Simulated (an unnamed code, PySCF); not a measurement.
# C5H9Br at 3 levels of theory: results, times and hardware

C5H9Br (SMILES C=C(CC)CBr) has 15 atoms, and is taken here as neutral and with spin multiplicity 1.

Neighbour distances: C–Br 1.97 Å, C–C 1.33 to 1.53 Å, C–H 1.08 to 1.09 Å. Single points, run with the unnamed code. Each run used 4 threads of an Arm Neoverse V1.

| Method | Basis | Energy (hartree) | Wall time | Notes |
| --- | --- | --- | --- | --- |
| r²SCAN-D4 | def2-SVP (147 functions) | −2769.50073 | 2.1 s | no search from other starts |
| HF | STO-3G (52 functions) | −2736.90990 | 0.22 s |  |

No ratio is drawn from the two times, since the runs differ in settings.

Another geometry was used too. Neighbour distances: C–Br 1.97 Å, C–C 1.32 to 1.53 Å, C–H 1.08 to 1.09 Å. TDDFT calculation with polarisability, run with PySCF 2.14.0 (with in-house routines). Settings: def2-SVPD (213 functions); density fitting; PBE0 (6 singlets and 2 triplets). Result: lowest singlet excitation 5.54 eV, HOMO–LUMO gap 6.67 eV.

The r²SCAN-D4/def2-SVP run was launched with `dft run input.yaml --threads 4 --pin off --max-ram 7830MiB --events-out events.jsonl --progress --plain --runs-dir runs`.

Each time is the wall time of a single run on a host shared with other jobs, which makes it rough. The times of the unnamed code are those of a development build of December 2026. Unless noted, its times include a search for a lower state from other starts. The results hold for the settings shown, and need not be converged.
